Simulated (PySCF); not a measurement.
# What ωB97X and LC-ωPBE cost for C7H16N

C7H16N (SMILES CC1([NH3+])CCCCC1) has 24 atoms, and is taken here with a charge of +1 and with spin multiplicity 1. A run at the LC-ωPBE/6-311+G** level (272 basis functions) finished in 59 s in PySCF, on 1 thread of an AMD EPYC 7R43 (Zen 3).

Neighbour distances: C–N 1.53 Å, C–C 1.52 to 1.53 Å, N–H 1.03 Å, C–H 1.10 to 1.11 Å. Single points, computed with PySCF 2.14.0 (with in-house routines). Settings: density fitting. Each one ran with 1 thread of an AMD EPYC 7R43 (Zen 3).
- LC-ωPBE (6-311+G**, 272 functions): 59 s; energy −330.81045 hartree, HOMO–LUMO gap 12.78 eV
- ωB97X-D3(BJ) (ma-def2-SVP, 224 functions): 18 s; energy −330.88628 hartree, HOMO–LUMO gap 12.58 eV

No cost ratio is given, since the runs differ in settings.

Each time is the wall time of a single run on a host shared with other jobs, which makes it rough. Results belong to these settings; their convergence is not shown here.
